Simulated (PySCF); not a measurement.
# What revPBE and ωB97X-D cost for C5H5ClO

C5H5ClO (SMILES CC(=O)C#CCCl) has 12 atoms, and is taken here as neutral and with spin multiplicity 1. A TDDFT calculation at the ωB97X-D/def2-SVPD level (190 basis functions) needed 62 s in PySCF, on 1 thread of an Intel Xeon at 2.5 GHz.

Neighbour distances: C–Cl 1.79 Å, C–O 1.21 Å, C–C 1.21 to 1.50 Å, C–H 1.10 Å. TDDFT calculation with polarisability, computed with PySCF 2.14.0 (with in-house routines). Settings: def2-SVPD (190 functions); density fitting; continuum solvent, chloroform. ωB97X-D (6 singlets) took 62 s on 1 thread of an Intel Xeon at 2.5 GHz. Result: lowest singlet excitation 4.25 eV, HOMO–LUMO gap 9.99 eV.

Another geometry was used too. Neighbour distances: C–Cl 1.81 Å, C–O 1.21 Å, C–C 1.21 to 1.51 Å, C–H 1.09 Å. NMR calculation, run with PySCF 2.14.0 (with in-house routines). Settings: def2-SVPD (190 functions); density fitting. revPBE took 28 s on 1 thread of an Arm Neoverse V1. Result: mean C shielding 108.4 ppm, mean H shielding 28.62 ppm, HOMO–LUMO gap 3.47 eV.

Each time is the wall time of a single run on a host shared with other jobs, which makes it rough. Results belong to these settings; their convergence is not shown here.
